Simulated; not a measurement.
# C2H3BSn: results and run times by method

C2H3BSn has 7 atoms, and is taken here as neutral and with spin multiplicity 1. A run at the r²SCAN-D4/def2-SVP level (83 basis functions) finished in 1.2 s, on 2 threads of an Arm Neoverse V2.

Neighbour distances include: Sn–C 2.33 to 2.35 Å, B–Sn 2.42 Å, C–C 1.30 Å, B–C 1.45 Å. No bond of normal length joins C2HBSn, H and H, which come within 0.80 Å. Single points, run with an electronic-structure code. Each one ran with 2 threads of an Arm Neoverse V2.
- r²SCAN-D4 (def2-SVP, 83 functions; no search from other starts; core potential): 1.2 s; energy −316.92974 hartree
- HF (STO-3G, 45 functions): 0.32 s; energy −6063.98270 hartree

No ratio is drawn from the two times, since the runs differ in settings.

The r²SCAN-D4/def2-SVP run was launched with `dft run input.yaml --threads 2 --pin off --max-ram 4350MiB --events-out events.jsonl --progress --plain --runs-dir runs`.

Times are wall-clock times, each measured once on a shared host, where other jobs can slow it. The times of the program are those of a development build of December 2026. Unless noted, its times include a search for a lower state from other starts. The results hold for the settings shown, and need not be converged.
